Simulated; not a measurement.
# What HF and r²SCAN cost for GeSbH4S

GeSbH4S (SMILES [GeH2-][S][SbH2]) has 7 atoms, and is taken here with a charge of −1 and with spin multiplicity 1. A run at the r²SCAN-D4/def2-SVPD level (129 basis functions) took 3.3 s, on 2 threads of an Arm Neoverse V1. Every run below took under ten seconds.

Neighbour distances: Sb–S 2.33 Å, Ge–S 2.40 Å, Sb–H 1.77 to 1.78 Å, Ge–H 1.71 Å. Single points, computed with an electronic-structure code. Hardware for each run: 2 threads of an Arm Neoverse V1.

| Method | Basis | Energy (hartree) | Wall time | Notes |
| --- | --- | --- | --- | --- |
| r²SCAN-D4 | def2-SVPD (129 functions) | −2717.58201 | 3.3 s | no search from other starts; core potential |
| HF | STO-3G (58 functions) | −8698.44926 | 0.46 s |  |

No cost ratio is given, since the runs differ in settings.

The r²SCAN-D4/def2-SVPD run was launched with `dft run input.yaml --threads 2 --pin off --max-ram 4350MiB --events-out events.jsonl --progress --plain --runs-dir runs`.

Each time is the wall time of a single run on a host shared with other jobs, which makes it rough. The program was a development build of December 2026, and later builds may differ in speed. Unless noted, its times include a search for a lower state from other starts. The results hold for the settings shown, and need not be converged.
